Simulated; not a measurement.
# What PBE and PBE0 cost for W2O2

W2O2 has 4 atoms, and is taken here as neutral and with spin multiplicity 1. A run at the PBE0-D4/def2-TZVP level (142 basis functions) took 4.2 s, on 4 threads of an Arm Neoverse V2, building on an earlier run. Every run below took under ten seconds.

Neighbour distances: W–W 2.26 Å, W–O 1.85 to 2.02 Å. Single points, run with an electronic-structure code. Settings: def2-TZVP (142 functions); no search from other starts; core potential; started from an earlier run. Each run used 4 threads of an Arm Neoverse V2.
- PBE-D4: 1.9 s; energy −284.58550 hartree
- r²SCAN-D4: 7.5 s; energy −284.62545 hartree, HOMO–LUMO gap 0.13 eV
- PBE0-D4: 4.2 s; energy −284.43272 hartree, HOMO–LUMO gap 1.81 eV

No ratio to PBE-D4 is drawn for r²SCAN-D4 or PBE0-D4, because of a start from an earlier run.

The PBE0-D4 run was launched with `dft run in.yaml --threads 4 --pin off --events-out ev --progress --plain --max-ram 3916MiB`.

Times are wall-clock times, each measured once on a shared host, where other jobs can slow it. The program was a development build of December 2026, and later builds may differ in speed. Results belong to these settings; their convergence is not shown here.
